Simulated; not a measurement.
How long does CCSD(T) take for B3N3H5OCl?

B3N3H5OCl (SMILES ON1BNB(Cl)NB1) has 13 atoms, and is taken here as neutral and with spin multiplicity 1. A run at the CCSD(T)/def2-SVP level (141 basis functions) needed 18 s, on 2 threads of an Intel Xeon 6975P-C (Granite Rapids). Every run below took under a minute.

Neighbour distances include: B–Cl 1.78 Å, N–O 1.39 Å, B–N 1.42 to 1.43 Å, O–H 0.97 Å. Single points, computed with an electronic-structure code. Each one ran with 2 threads of an Intel Xeon 6975P-C (Granite Rapids).

Method   Basis                       Energy (hartree)  Correlation energy (hartree)  Wall time  Notes
MP2      def2-TZVPP (329 functions)  −776.37072        −1.31888                      9.3 s      12 frozen orbitals
CCSD(T)  def2-SVP (141 functions)    −775.66884        −1.13382                      18 s       12 frozen orbitals

No cost ratio is given, since the runs differ in settings.

Another geometry was used too. Neighbour distances include: B–Cl 1.74 Å, N–O 1.42 Å, B–N 1.41 to 1.42 Å, O–H 0.97 Å. Single point, computed with an electronic-structure code. Settings: def2-SVP (141 functions); no search from other starts. r²SCAN-D4 took 1.7 s on 2 threads of an Intel Xeon 6975P-C (Granite Rapids). Result: energy −776.89117 hartree, HOMO–LUMO gap 5.25 eV.

The CCSD(T)/def2-SVP run was launched with:
    dft run input.yaml --threads 2 --pin off --max-ram 5220MiB --events-out events.jsonl --progress --plain --runs-dir runs

Each time is the wall time of a single run on a shared host, where other jobs can slow it. The program was a development build of December 2026, and later builds may differ in speed. Unless noted, its times include a search for a lower state from other starts. Results belong to these settings; their convergence is not shown here.
